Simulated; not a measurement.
# C2H2OSn: results and run times by method

C2H2OSn (SMILES C=[C][O+]=[Sn]) has 6 atoms, and is taken here with a charge of +1 and with spin multiplicity 2. A run at the CCSD(T)/def2-SVP level (78 basis functions) took 35 s, on 1 thread of an Arm Neoverse V1. Every run below took under a minute.

Neighbour distances: Sn–O 2.25 Å, C–O 1.19 Å, C–C 1.30 Å, C–H 1.10 Å. Single points, run with an electronic-structure code. Settings: unrestricted; core potential. Hardware for each run: 1 thread of an Arm Neoverse V1.
- PBE0 (def2-TZVPD, 188 functions; also forces): 42 s; energy −366.51819 hartree
- MP2 (def2-TZVPP, 171 functions; 7 frozen orbitals): 51 s; energy −365.70059 hartree, correlation energy −0.79217 hartree
- CCSD(T) (def2-SVP, 78 functions; 7 frozen orbitals): 35 s; energy −365.26036 hartree, correlation energy −0.53522 hartree

No ratio to PBE0/def2-TZVPD is drawn for MP2/def2-TZVPP or CCSD(T)/def2-SVP, since the runs differ in settings.

Another geometry was used too. Neighbour distances: Sn–O 2.11 Å, C–O 1.22 Å, C–C 1.27 Å, C–H 1.08 Å. Single point, run with an electronic-structure code. Settings: def2-SVP (78 functions); unrestricted; no search from other starts; core potential. r²SCAN-D4 took 4.8 s on 1 thread of an Arm Neoverse V1. Result: energy −366.49838 hartree.

The CCSD(T)/def2-SVP run was launched with `dft run input.yaml --threads 1 --pin off --max-ram 2610MiB --events-out events.jsonl --progress --plain --runs-dir runs`.

Times are wall-clock times, each measured once on a shared host, where other jobs can slow it. The program was a development build of December 2026, and later builds may differ in speed. Unless noted, its times include a search for a lower state from other starts. The results hold for the settings shown, and need not be converged.
